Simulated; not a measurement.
# C5H3ClN2: results and run times by method

C5H3ClN2 (SMILES C#Cn1ccnc1Cl) has 11 atoms, and is taken here as neutral and with spin multiplicity 1. A run at the r²SCAN-D4/def2-SVP level (131 basis functions) took 1.7 s, on 2 threads of an Intel Xeon 6975P-C (Granite Rapids). Every run below took under ten seconds.

Neighbour distances: C–Cl 1.69 Å, C–N 1.30 to 1.38 Å, C–C 1.20 to 1.36 Å, C–H 1.05 to 1.07 Å. Single points, computed with an electronic-structure code. Each run used 2 threads of an Intel Xeon 6975P-C (Granite Rapids).

| Method | Basis | Energy (hartree) | HOMO–LUMO gap (eV) | Wall time | Notes |
| --- | --- | --- | --- | --- | --- |
| r²SCAN-D4 | def2-SVP (131 functions) | −761.37617 | 4.70 | 1.7 s | no search from other starts |
| HF | STO-3G (47 functions) | −750.69252 | – | 0.24 s |  |

No cost ratio is given, since the runs differ in settings.

The r²SCAN-D4/def2-SVP run was launched with `dft run input.yaml --threads 2 --pin off --max-ram 5220MiB --events-out events.jsonl --progress --plain --runs-dir runs`.

Each time is the wall time of a single run on a host shared with other jobs, which makes it rough. The times of the program are those of a development build of December 2026. Unless noted, its times include a search for a lower state from other starts. Results belong to these settings; their convergence is not shown here.
